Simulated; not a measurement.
# The cost of calculations on CHFNaSe

CHFNaSe has 5 atoms, and is taken here as neutral and with spin multiplicity 2. A run at the CCSD(T)/def2-SVP level (80 basis functions) finished in 29 s, on 1 thread of an Arm Neoverse V2. Every run below took under a minute.

Neighbour distances include: Na–Se 2.71 Å, C–Se 1.87 Å, Na–F 2.20 Å, Na–C 2.84 Å. Single points, computed with an electronic-structure code. Settings: unrestricted. Hardware for each run: 1 thread of an Arm Neoverse V2.
- PBE0 (def2-TZVPD, 178 functions; also forces): 16 s; energy −2701.91800 hartree, dipole 7.12 D
- MP2 (def2-TZVPP, 156 functions; 12 frozen orbitals): 7.2 s; energy −2700.47283 hartree, correlation energy −0.83219 hartree
- CCSD(T) (def2-SVP, 80 functions; 12 frozen orbitals): 29 s; energy −2699.68508 hartree, correlation energy −0.56921 hartree

No ratio to PBE0/def2-TZVPD is drawn for MP2/def2-TZVPP or CCSD(T)/def2-SVP, since the runs differ in settings.

Another geometry was used too. Neighbour distances include: Na–Se 2.63 Å, C–Se 1.83 Å, Na–F 2.03 Å, Na–C 2.66 Å. Single point, computed with an electronic-structure code. Settings: def2-SVP (80 functions); unrestricted; no search from other starts. r²SCAN-D4 took 5.7 s on 1 thread of an Arm Neoverse V2. Result: energy −2701.82696 hartree.

The CCSD(T)/def2-SVP run was launched with `dft run input.yaml --threads 1 --pin off --max-ram 2610MiB --events-out events.jsonl --progress --plain --runs-dir runs`.

Times are wall-clock times, each measured once on a shared host, where other jobs can slow it. The times of the program are those of a development build of December 2026. Unless noted, its times include a search for a lower state from other starts. Results belong to these settings; their convergence is not shown here.
